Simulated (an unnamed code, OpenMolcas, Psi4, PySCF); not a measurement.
# SiH2 at 17 levels of theory: results, times and hardware

SiH2 has 3 atoms, and is taken here with a charge of −1 and with spin multiplicity 2. A run at the CCSD(T)/aug-cc-pVTZ level (96 basis functions) finished in 19 s in the unnamed code, on 1 thread of an Arm Neoverse V1.

Neighbour distances: Si–H 1.53 Å. Single points, run with the unnamed code. Settings: unrestricted. Each one ran with 1 thread of an Arm Neoverse V1.

| Method | Basis | Energy (hartree) | Correlation energy (hartree) | Wall time | Notes |
| --- | --- | --- | --- | --- | --- |
| PBE | aug-cc-pVTZ (96 functions) | −290.50698 | – | 5.1 s |  |
| revPBE | aug-cc-pVTZ (96 functions) | −290.60392 | – | 5.1 s |  |
| r²SCAN | aug-cc-pVTZ (96 functions) | −290.63245 | – | 9.6 s |  |
| HF | aug-cc-pVTZ (96 functions) | −290.05206 | – | 2.4 s |  |
| HSE06 | aug-cc-pVTZ (96 functions) | −290.52809 | – | 7.2 s |  |
| PBE0 | aug-cc-pVTZ (96 functions) | −290.53508 | – | 6.6 s |  |
| ωB97M-V | aug-cc-pVTZ (96 functions) | −290.62773 | – | 45 s |  |
| B2PLYP | aug-cc-pVTZ (96 functions) | −290.53449 | – | 7.8 s | 5 frozen orbitals |
| MP2 | aug-cc-pVTZ (96 functions) | −290.17937 | −0.12731 | 8.1 s | 5 frozen orbitals |
| RPA@PBE | aug-cc-pVTZ (96 functions) | −290.31167 | −0.27249 | 7.2 s | 5 frozen orbitals |
| CCSD(T) | aug-cc-pVTZ (96 functions) | −290.21082 | −0.15877 | 19 s | 5 frozen orbitals |
| CCSDT | cc-pVDZ (28 functions) | −290.15447 | −0.12580 | 2.1 s | 5 frozen orbitals |
| CCSDT(Q) | cc-pVDZ (28 functions) | −290.15457 | −0.12589 | 4.2 s | 5 frozen orbitals |
| CCSDTQ | 3-21G (17 functions) | −288.55877 | −0.06178 | 13 s | 5 frozen orbitals |
| full CI | cc-pVDZ (28 functions) | −290.15458 | – | 58 s | 5 frozen orbitals |

No ratio to PBE/aug-cc-pVTZ is drawn for the higher levels, because of different settings or searches for a lower state. The highest filled level lies above zero in at least one run, where the extra charge is then held only by the finite basis. MP2/aug-cc-pVTZ gives 80 % of the correlation energy of CCSD(T)/aug-cc-pVTZ.

The geometry is the same as above. Single points, computed with Psi4 1.11. Settings: aug-cc-pVTZ (96 functions); unrestricted.

| Method | Energy (hartree) | Correlation energy (hartree) | Hardware | Notes |
| --- | --- | --- | --- | --- |
| PBE | −290.50698 | – | 1 thread, Intel Xeon 6975P-C (Granite Rapids) | also forces |
| r²SCAN | −290.63243 | – | 1 thread, Intel Xeon 6975P-C (Granite Rapids) | also forces |
| HF | −290.05206 | – | 1 thread, Intel Xeon 6975P-C (Granite Rapids) |  |
| HSE06 | −290.55074 | – | 1 thread, AMD EPYC 7R43 (Zen 3) | also forces |
| B2PLYP | −290.53449 | – | 1 thread, Intel Xeon 6975P-C (Granite Rapids) | 5 frozen orbitals; density fitting for correlation |
| MP2 | −290.17937 | −0.12731 | 1 thread, Intel Xeon 6975P-C (Granite Rapids) | 5 frozen orbitals |
| MP3 | −290.20100 | −0.14895 | 1 thread, AMD EPYC 7R43 (Zen 3) | 5 frozen orbitals |
| CCSD(T) | −290.21082 | −0.15877 | 1 thread, Intel Xeon 6975P-C (Granite Rapids) | 5 frozen orbitals |

The highest filled level lies above zero in at least one run, where the extra charge is then held only by the finite basis. MP2 gives 80 % of the correlation energy of CCSD(T).

The geometry is the same as above. Single points, run with PySCF 2.14.0. Settings: aug-cc-pVTZ (96 functions); unrestricted. Hardware for each run: 1 thread of an Arm Neoverse V1.

| Method | Energy (hartree) | Correlation energy (hartree) | Notes |
| --- | --- | --- | --- |
| PBE | −290.50698 | – |  |
| r²SCAN | −290.63245 | – |  |
| B3LYP | −290.68718 | – |  |
| B2PLYP | −290.53449 | – | 5 frozen orbitals |
| CCSD(T) | −290.21082 | −0.15877 | 5 frozen orbitals |

The highest filled level lies above zero in at least one run, where the extra charge is then held only by the finite basis.

The geometry is the same as above. Single points, run with OpenMolcas 26.06. Settings: aug-cc-pVTZ (96 functions); unrestricted. Hardware for each run: 1 thread of an AMD EPYC 7R43 (Zen 3).

| Method | Energy (hartree) |
| --- | --- |
| PBE | −290.50698 |
| r²SCAN | −290.63246 |
| HF | −290.05206 |
| PBE0 | −290.53508 |

The highest filled level lies above zero in at least one run, where the extra charge is then held only by the finite basis.

The CCSD(T)/aug-cc-pVTZ (unnamed code) run was launched with `dft run input.yaml --threads 1 --pin off --max-ram 3480MiB --events-out events.jsonl --progress --plain --runs-dir runs`.

Each time is the wall time of a single run on a shared host, where other jobs can slow it. The unnamed code was a development build of December 2026, and later builds may differ in speed. Unless noted, its times include a search for a lower state from other starts. Results belong to these settings; their convergence is not shown here.
